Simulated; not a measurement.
Timings for C6H4HfO: LDA and PBE0

C6H4HfO has 12 atoms, and is taken here with a charge of +1 and with spin multiplicity 2. A run at the PBE0/def2-SVPD level (210 basis functions) took 98 s, on 2 threads of an Arm Neoverse V2. Every run below took under five minutes.

Neighbour distances include: Hf–O 1.89 Å, Hf–C 2.19 Å, C–C 1.23 Å, O–H 0.96 Å. Single point, computed with an electronic-structure code. Settings: def2-SVPD (210 functions); unrestricted; core potential. PBE0 took 98 s on 2 threads of an Arm Neoverse V2. Result: energy −353.22014 hartree.

Another geometry was used too. Neighbour distances include: Hf–O 1.89 Å, Hf–C 2.18 Å, C–C 1.22 Å, O–H 0.95 Å. Single point with forces, computed with an electronic-structure code. Settings: def2-mTZVP (186 functions); unrestricted; core potential. LDA took 14 s on 4 threads of an Arm Neoverse V2. Result: energy −351.11722 hartree.

The PBE0/def2-SVPD run was launched with:
    dft run input.yaml --threads 2 --pin off --max-ram 6090MiB --events-out events.jsonl --progress --plain --runs-dir runs

Times are wall-clock times, each measured once on a shared host, where other jobs can slow it. The times of the program are those of a development build of December 2026. Unless noted, its times include a search for a lower state from other starts. Results belong to these settings; their convergence is not shown here.
